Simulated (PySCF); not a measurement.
C2H6OSi2 at 5 levels of theory: results, times and hardware

C2H6OSi2 (SMILES C1=C[SiH2]O[SiH2]1) has 11 atoms, and is taken here as neutral and with spin multiplicity 1. An NMR calculation at the B3LYP/pcSseg-2 level (278 basis functions) needed 35 s in PySCF, on 1 thread of an Arm Neoverse V1.

Neighbour distances include: Si–O 1.68 Å, Si–C 1.88 Å, C–C 1.35 Å, Si–H 1.49 Å. NMR calculations, run with PySCF 2.14.0 (with in-house routines). Settings: pcSseg-2 (278 functions); density fitting. Each one ran with 1 thread of an Arm Neoverse V1.

Method   Mean C shielding (ppm)  Mean H shielding (ppm)  HOMO–LUMO gap (eV)  Wall time
BLYP     11.5                    25.21                   4.99                49 s
PBE      15.2                    24.87                   4.95                49 s
B3LYP    14.0                    25.35                   6.68                35 s
PBE0     18.4                    25.12                   7.09                36 s
ωB97X-D  17.7                    25.32                   10.72               48 s

With matching settings and hardware, PBE0 took about 0.73 times as long as PBE. A ratio under one can come from fewer iterations or a quieter host.

Times are wall-clock times, each measured once on a shared host, where other jobs can slow it. Results belong to these settings; their convergence is not shown here.
